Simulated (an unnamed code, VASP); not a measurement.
# Timings for Sr15O16: PBE and r²SCAN

The system is a supercell of composition Sr15O16 with a charge of −1 per cell. A run at the r²SCAN level (31 atoms, 3×3×3 shifted k mesh) took 81 min in VASP, with 1 MPI rank on an Intel Xeon.

Starting cell: 31 atoms, edges of 8.998 Å, angles of 109.5°, 18.09 Å³ per atom. Relaxation of the atoms, run with the unnamed code. Further output: populations and fields on a grid. Settings: plane waves to 420 eV with PAW; a 2×2×2 shifted k mesh; spin-polarised; PBE. Result: no gap, net moment 1.00 μB.

Another structure of this composition: 31 atoms, edges of 8.976 Å, angles of 109.5°, 17.96 Å³ per atom. Single point with forces, stress, populations and fields on a grid, computed with VASP 6.6.1. Settings: plane waves to 580 eV with PAW (O, Sr_sv); a 3×3×3 shifted k mesh; spin-polarised. r²SCAN took 81 min with 1 MPI rank on an Intel Xeon. Result: no gap, largest force 1.630 eV/Å, net moment 1.00 μB.

The forces show that the atoms are well away from equilibrium. The time of r²SCAN includes a first step with PBE, which took 35 min.

Each step of the r²SCAN run was launched with `mpirun -np 1 vasp_std > vasp.out`.

Each time is the wall time of a single run on a shared host, where other jobs can slow it. The results hold for the settings shown, and need not be converged.
